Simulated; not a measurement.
# CHClSiZn: results and run times by method

CHClSiZn (SMILES Cl[C]1=[Si+][ZnH-]1) has 5 atoms, and is taken here as neutral and with spin multiplicity 1. A run at the r²SCAN-D4/def2-SVP level (86 basis functions) took 2.2 s, on 2 threads of an AMD EPYC 7R43 (Zen 3). Every run below took under ten seconds.

Neighbour distances include: Zn–Si 2.47 Å, Zn–C 2.04 Å, C–Cl 1.73 Å, Si–C 1.74 Å. Single points, computed with an electronic-structure code. Each one ran with 2 threads of an AMD EPYC 7R43 (Zen 3).
- r²SCAN-D4 (def2-SVP, 86 functions; no search from other starts): 2.2 s; energy −2567.07716 hartree, HOMO–LUMO gap 1.96 eV
- HF (STO-3G, 42 functions): 2.6 s; energy −2535.30431 hartree

No cost ratio is given, since the runs differ in settings.

The r²SCAN-D4/def2-SVP run was launched with `dft run input.yaml --threads 2 --pin off --max-ram 4350MiB --events-out events.jsonl --progress --plain --runs-dir runs`.

Times are wall-clock times, each measured once on a host shared with other jobs, which makes it rough. The program was a development build of December 2026, and later builds may differ in speed. Unless noted, its times include a search for a lower state from other starts. The results hold for the settings shown, and need not be converged.
